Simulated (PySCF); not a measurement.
# C4H13PSi2: results and run times by method

C4H13PSi2 (SMILES P[SiH2][SiH2]C1CCC1) has 20 atoms, and is taken here as neutral and with spin multiplicity 1. An NMR calculation at the PBE0/pcSseg-1 level (205 basis functions) finished in 90 s in PySCF, on 1 thread of an Intel Xeon at 2.5 GHz.

Neighbour distances include: Si–P 2.27 Å, Si–Si 2.34 Å, Si–C 1.89 Å, C–C 1.54 to 1.55 Å. TDDFT calculation with polarisability, run with PySCF 2.14.0 (with in-house routines). Settings: def2-SVPD (256 functions); density fitting; continuum solvent, dimethylsulfoxide. CAM-B3LYP (6 singlets) took 2.0 min on 1 thread of an Intel Xeon at 2.5 GHz. Result: lowest singlet excitation 6.13 eV, HOMO–LUMO gap 9.11 eV.

The geometry is the same as above. NMR calculation, run with PySCF 2.14.0 (with in-house routines). Settings: pcSseg-1 (205 functions); density fitting; continuum solvent, dimethylsulfoxide. PBE0 took 90 s on 1 thread of an Intel Xeon at 2.5 GHz. Result: mean C shielding 158.8 ppm, mean H shielding 28.73 ppm, HOMO–LUMO gap 7.03 eV.

Each time is the wall time of a single run on a shared host, where other jobs can slow it. Results belong to these settings; their convergence is not shown here.
